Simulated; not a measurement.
# How long does CCSD(T) take for BNH5O?

BNH5O (SMILES NB[OH2+]) has 8 atoms, and is taken here with a charge of +1 and with spin multiplicity 1. A run at the CCSD(T)/def2-TZVPP level (163 basis functions) took 16 s, on 2 threads of an Arm Neoverse V2. Every run below took under a minute.

Neighbour distances include: B–O 1.49 Å, B–N 1.36 Å, O–H 0.97 Å, N–H 1.01 Å. Single points, run with an electronic-structure code. Each run used 2 threads of an Arm Neoverse V2.

| Method | Basis | Energy (hartree) | Correlation energy (hartree) | HOMO–LUMO gap (eV) | Wall time | Notes |
| --- | --- | --- | --- | --- | --- | --- |
| PBE0 | def2-TZVPD (159 functions) | −157.50750 | – | 8.54 | 1.9 s | also forces |
| CCSD(T) | def2-TZVPP (163 functions) | −157.39047 | −0.59378 | – | 16 s | 3 frozen orbitals |

No cost ratio is given, since the runs differ in settings.

Another geometry was used too. Neighbour distances include: B–O 1.45 Å, B–N 1.36 Å, O–H 0.97 Å, N–H 1.01 Å. Single point, computed with an electronic-structure code. Settings: def2-SVP (67 functions); no search from other starts. r²SCAN-D4 took 0.70 s on 2 threads of an Arm Neoverse V2. Result: energy −157.41521 hartree.

The CCSD(T)/def2-TZVPP run was launched with `dft run input.yaml --threads 2 --pin off --max-ram 4350MiB --events-out events.jsonl --progress --plain --runs-dir runs`.

Times are wall-clock times, each measured once on a shared host, where other jobs can slow it. The times of the program are those of a development build of December 2026. Unless noted, its times include a search for a lower state from other starts. The results hold for the settings shown, and need not be converged.
